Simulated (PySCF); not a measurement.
# How long does PBE0 take for SiBr4F?

SiBr4F (SMILES F[Si-](Br)(Br)(Br)Br) has 6 atoms, and is taken here with a charge of −1 and with spin multiplicity 1. An NMR calculation at the PBE0/pcSseg-1 level (205 basis functions) took 31 s in PySCF, on 1 thread of an Arm Neoverse V2. Every run below took under a minute.

Neighbour distances: Si–Br 2.30 to 2.41 Å, Si–F 1.68 Å. NMR calculation, computed with PySCF 2.14.0 (with in-house routines). Settings: pcSseg-1 (205 functions); density fitting. PBE0 took 31 s on 1 thread of an Arm Neoverse V2. Result: HOMO–LUMO gap 5.79 eV.

The geometry is the same as above. Single point, computed with PySCF 2.14.0 (with in-house routines). Settings: ma-def2-SVP (184 functions); density fitting; continuum solvent, dichloromethane. ωB97X-D3(BJ) took 12 s on 1 thread of an Arm Neoverse V2. Result: energy −10684.64102 hartree, HOMO–LUMO gap 10.00 eV.

Each time is the wall time of a single run on a host shared with other jobs, which makes it rough. The results hold for the settings shown, and need not be converged.
